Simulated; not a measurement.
# CH6InSi: results and run times by method

CH6InSi (SMILES C[SiH2][InH+]) has 9 atoms, and is taken here with a charge of +1 and with spin multiplicity 1. A run at the CCSD(T)/def2-TZVP level (154 basis functions) needed 22 s, on 2 threads of an Intel Xeon Platinum 8259CL (Cascade Lake). Every run below took under a minute.

Neighbour distances include: In–Si 2.64 Å, Si–C 1.87 Å, In–H 1.72 Å, Si–H 1.49 Å. Single points, computed with an electronic-structure code. Settings: core potential. Hardware for each run: 2 threads of an Intel Xeon Platinum 8259CL (Cascade Lake).

| Method | Basis | Energy (hartree) | Correlation energy (hartree) | HOMO–LUMO gap (eV) | Wall time | Notes |
| --- | --- | --- | --- | --- | --- | --- |
| PBE0 | def2-TZVPD (190 functions) | −520.93692 | – | 5.68 | 5.7 s | also forces |
| CCSD(T) | def2-TZVP (154 functions) | −519.90392 | −0.60297 | – | 22 s | 10 frozen orbitals |

No ratio is drawn from the two times, since the runs differ in settings.

Another geometry was used too. Neighbour distances include: In–Si 2.82 Å, Si–C 1.90 Å, In–H 1.89 Å, Si–H 1.47 Å. Single point, computed with an electronic-structure code. Settings: def2-SVP (88 functions); no search from other starts; core potential. r²SCAN-D4 took 1.5 s on 2 threads of an Intel Xeon Platinum 8259CL (Cascade Lake). Result: energy −520.96076 hartree, HOMO–LUMO gap 4.20 eV.

The CCSD(T)/def2-TZVP run was launched with `dft run input.yaml --threads 2 --pin off --max-ram 4350MiB --events-out events.jsonl --progress --plain --runs-dir runs`.

Each time is the wall time of a single run on a host shared with other jobs, which makes it rough. The program was a development build of December 2026, and later builds may differ in speed. Unless noted, its times include a search for a lower state from other starts. Results belong to these settings; their convergence is not shown here.
